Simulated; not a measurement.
The cost of calculations on ZrNH2Cl2F

ZrNH2Cl2F has 7 atoms, and is taken here as neutral and with spin multiplicity 1. A run at the B2PLYP/STO-3G level (57 basis functions) took 27 s, on 1 thread of an Intel Xeon Platinum 8259CL (Cascade Lake). Every run below took under a minute.

Neighbour distances at the start: Zr–Cl 2.52 Å, Zr–F 1.98 Å, Zr–N 2.21 Å, N–H 1.06 Å. Geometry optimisations, computed with an electronic-structure code. Settings: def2-SVP (105 functions); core potential.

Method  Energy (hartree)  Dipole (D)  Wall time  Hardware
PBE     −1122.61406       3.05        46 s       2 threads, Intel Xeon Platinum 8259CL (Cascade Lake)
PBE0    −1122.66244       3.13        30 s       2 threads, Intel Xeon Platinum 8375C (Ice Lake)

No cost ratio is given, since the runs differ in hardware.

Another geometry was used too. Neighbour distances: Zr–Cl 2.35 Å, Zr–F 1.89 Å, Zr–N 2.00 Å, N–H 1.01 Å. Single point with forces, computed with an electronic-structure code. Settings: STO-3G (57 functions). B2PLYP (26 frozen orbitals) took 27 s on 1 thread of an Intel Xeon Platinum 8259CL (Cascade Lake). Result: energy −4568.37637 hartree.

The B2PLYP/STO-3G run was launched with:
    dft run molecule.yaml --threads 1 --pin off --max-ram 2610MiB --events-out events.jsonl --progress --plain --runs-dir runs

Each time is the wall time of a single run on a host shared with other jobs, which makes it rough. The times of the program are those of a development build of December 2026. Unless noted, its times include a search for a lower state from other starts. Results belong to these settings; their convergence is not shown here.
